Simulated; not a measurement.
# How long does PBE0 take for InHSO?

InHSO (SMILES [OH][In+][S-]) has 4 atoms, and is taken here as neutral and with spin multiplicity 3, which need not be its ground state. A run at the PBE0/def2-TZVPD level (151 basis functions) needed 48 s, on 1 thread of an Intel Xeon at 2.5 GHz (Skylake/Cascade Lake). Every run below took under a minute.

Neighbour distances: In–S 2.58 Å, In–O 1.99 Å, O–H 0.95 Å. Single points, computed with an electronic-structure code. Settings: unrestricted. Each one ran with 1 thread of an Intel Xeon at 2.5 GHz (Skylake/Cascade Lake).
- r²SCAN-D4 (def2-SVP, 63 functions; no search from other starts; core potential): 6.3 s; energy −663.94974 hartree
- HF (STO-3G, 42 functions): 8.4 s; energy −6150.44093 hartree

No cost ratio is given, since the runs differ in settings.

Another geometry was used too. Neighbour distances: In–S 2.22 Å, In–O 1.98 Å, O–H 0.97 Å. Single point, run with an electronic-structure code. Settings: def2-TZVPD (151 functions); unrestricted; core potential. PBE0 took 48 s on 1 thread of an Intel Xeon at 2.5 GHz (Skylake/Cascade Lake). Result: energy −663.92558 hartree.

The PBE0/def2-TZVPD run was launched with `dft run input.yaml --threads 1 --pin off --max-ram 2610MiB --events-out events.jsonl --progress --plain --runs-dir runs`.

Each time is the wall time of a single run on a shared host, where other jobs can slow it. The program was a development build of December 2026, and later builds may differ in speed. Unless noted, its times include a search for a lower state from other starts. Results belong to these settings; their convergence is not shown here.
